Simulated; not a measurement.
# What PBE and CCSD(T) cost for CH3ClSi2

CH3ClSi2 has 7 atoms, and is taken here as neutral and with spin multiplicity 1. A run at the CCSD(T)/def2-TZVPP level (199 basis functions) needed 44 s, on 2 threads of an AMD EPYC 7B13 (Zen 3). Every run below took under a minute.

Neighbour distances: Si–Cl 2.06 Å, Si–Si 2.21 Å, Si–C 1.86 Å, C–H 1.09 Å. Single points, computed with an electronic-structure code. Settings: def2-TZVPP (199 functions). Each run used 2 threads of an AMD EPYC 7B13 (Zen 3).

| Method | Energy (hartree) | Correlation energy (hartree) | HOMO–LUMO gap (eV) | Wall time | Notes |
| --- | --- | --- | --- | --- | --- |
| PBE-D4 | −1078.57472 | – | – | 2.4 s |  |
| r²SCAN-D4 | −1078.99315 | – | – | 4.7 s |  |
| B3LYP-D4 | −1079.17202 | – | – | 3.6 s |  |
| PBE0-D4 | −1078.66576 | – | 2.06 | 4.0 s |  |
| ωB97M-V | −1079.02001 | – | – | 14 s |  |
| CCSD(T) | −1077.63163 | −0.64907 | – | 44 s | 16 frozen orbitals |

With matching settings and hardware, r²SCAN-D4 took about 1.9 times as long as PBE-D4, ωB97M-V about 5.6 times and CCSD(T) about 18 times.

The CCSD(T) run was launched with `dft run in.yaml --threads 2 --pin off --events-out ev --progress --plain --max-ram 4352MiB`.

Each time is the wall time of a single run on a shared host, where other jobs can slow it. The times of the program are those of a development build of December 2026. Unless noted, its times include a search for a lower state from other starts. The results hold for the settings shown, and need not be converged.
